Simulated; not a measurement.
# What HF and r²SCAN cost for InSiNH4O

InSiNH4O has 8 atoms, and is taken here as neutral and with spin multiplicity 1. A run at the r²SCAN-D4/def2-SVP level (92 basis functions) took 3.3 s, on 1 thread of an Intel Xeon at 2.5 GHz (Skylake/Cascade Lake).

Neighbour distances: Si–O 1.52 Å, Si–N 1.67 Å, Si–H 1.45 Å, N–H 1.00 to 1.03 Å. No bond of normal length joins In, SiNH3O and H, which come within 1.72 Å. Single points, computed with an electronic-structure code. Hardware for each run: 1 thread of an Intel Xeon at 2.5 GHz (Skylake/Cascade Lake).
- r²SCAN-D4 (def2-SVP, 92 functions; no search from other starts; core potential): 3.3 s; energy −611.81074 hartree
- HF (STO-3G, 50 functions): 1.5 s; energy −6098.21366 hartree

No ratio is drawn from the two times, since the runs differ in settings.

The r²SCAN-D4/def2-SVP run was launched with `dft run input.yaml --threads 1 --pin off --max-ram 2610MiB --events-out events.jsonl --progress --plain --runs-dir runs`.

Each time is the wall time of a single run on a host shared with other jobs, which makes it rough. The times of the program are those of a development build of December 2026. Unless noted, its times include a search for a lower state from other starts. The results hold for the settings shown, and need not be converged.
